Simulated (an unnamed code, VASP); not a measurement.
# CoSi at 3 levels of theory: results, times and hardware

The system is a crystal of composition CoSi. A run at the HSE06 level (8 atoms, 6×6×6 k mesh) needed 69 min in the unnamed code, on 8 threads of an Intel Xeon at 2.5 GHz (Skylake/Cascade Lake).

Cell: 8 atoms, space group P2_13, edges of 4.438 Å, angles of 90°, 10.93 Å³ per atom. Single points, computed with the unnamed code. Settings: no spin polarisation. Hardware for each run: 8 threads of an Intel Xeon at 2.5 GHz (Skylake/Cascade Lake).
- PBE (plane waves to 420 eV with PAW; 6×6×6 mesh; also analysis of states): 13 s; no gap
- r²SCAN (plane waves to 500 eV with PAW; 4×4×4 mesh; also forces and stress): 4.4 s; no gap, pressure −7.6 GPa, largest force 0.228 eV/Å
- HSE06 (plane waves to 420 eV with PAW; 6×6×6 mesh; also analysis of states): 69 min; no gap

With matching settings and hardware, HSE06 took about 330 times as long as PBE. No ratio to PBE is drawn for r²SCAN, since the runs differ in settings.

The starting cell is the same as above. Relaxations of cell and atoms, run with VASP 6.6.1. Settings: plane waves to 600 eV with PAW (Co, Si); an 8×8×8 k mesh; no spin polarisation. Each one ran with 4 MPI ranks on an AMD EPYC 9R45 (Zen 5).
- PBE: relaxed volume 10.86 Å³/atom, no gap
- r²SCAN: relaxed volume 10.53 Å³/atom, no gap

The cell relaxes to 10.53 Å³ per atom with r²SCAN, against 10.86 with PBE.

The HSE06 run was launched with `dft run input.yaml --threads 8 --pin off --max-ram 22528MiB --backend cpu --events-out ev --progress --plain --runs-dir out`.

Each time is the wall time of a single run on a shared host, where other jobs can slow it. The unnamed code was a development build of December 2026, and later builds may differ in speed. The results hold for the settings shown, and need not be converged.
